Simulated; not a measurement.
# What PBEsol and HSE06 cost for C215N

The system is a supercell of composition C215N with a charge of +1 per cell. A run at the HSE06 level (216 atoms, 1×1×1 shifted k mesh) needed 61 s, on one NVIDIA GB200 GPU and 8 threads of an Arm Neoverse V2. Every run below took under five minutes.

Cell: 216 atoms, edges of 10.661 Å, angles of 90°, 5.61 Å³ per atom. Single point with forces, populations and analysis of states, run with an electronic-structure code. Settings: plane waves to 420 eV with PAW; a 1×1×1 shifted k mesh; no spin polarisation; symmetry off. HSE06 took 61 s on one NVIDIA GB200 GPU and 8 threads of an Arm Neoverse V2. Result: gap 5.53 eV, largest force 0.082 eV/Å.

Starting cell: 216 atoms, edges of 10.661 Å, angles of 90°, 5.61 Å³ per atom. Its atoms' positions may differ from those above. Relaxation of the atoms, computed with an electronic-structure code. Further output: populations. Settings: plane waves to 420 eV with PAW; a 1×1×1 shifted k mesh; no spin polarisation; symmetry off. PBEsol took 6.5 s on one NVIDIA GB200 GPU and 8 threads of an Arm Neoverse V2. Result: gap 4.16 eV.

The HSE06 run was launched with `dft run in.yaml --threads 8 --pin off --max-ram 118750MiB --runs-dir r --events-out ev --progress --plain --backend cuda --devices 0, --max-vram 170GiB`.

Times are wall-clock times, each measured once on a host shared with other jobs, which makes it rough. Other jobs may have used the GPU too. The times of the program are those of a development build of December 2026. Gaps lie between the cell's highest filled and lowest empty level on the k mesh. Results belong to these settings; their convergence is not shown here.
